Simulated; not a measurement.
# TaS2 at 2 levels of theory: results, times and hardware

The system is a crystal of composition TaS2. A relaxation of cell and atoms at the r²SCAN level (6 atoms, 12×12×2 k mesh) finished in 5.1 min, on 1 thread of an Arm Neoverse V1.

Starting cell: 6 atoms, space group Cmcm, edges of 3.339, 3.339 and 23.485 Å, angles of 90°, 90° and 120°, 37.80 Å³ per atom. Relaxations of cell and atoms, computed with an electronic-structure code. Settings: a 12×12×2 k mesh; no spin polarisation.

| Method | Basis | Relaxed volume (Å³/atom) | Gap (eV) | Wall time | Hardware |
| --- | --- | --- | --- | --- | --- |
| PBE-D3(BJ) | PAW, 420 eV | 37.01 | none | 38 s | 2 threads, Intel Xeon 6975P-C (Granite Rapids) |
| r²SCAN | PAW, 500 eV | 37.75 | none | 5.1 min | 1 thread, Arm Neoverse V1 |

No cost ratio is given, since the runs differ in hardware and settings.

The r²SCAN run was launched with `dft run input.yaml --threads 1 --pin off --max-ram 2560MiB --backend cpu --events-out ev --progress --plain --runs-dir out`.

Times are wall-clock times, each measured once on a shared host, where other jobs can slow it. The program was a development build of December 2026, and later builds may differ in speed. The results hold for the settings shown, and need not be converged.
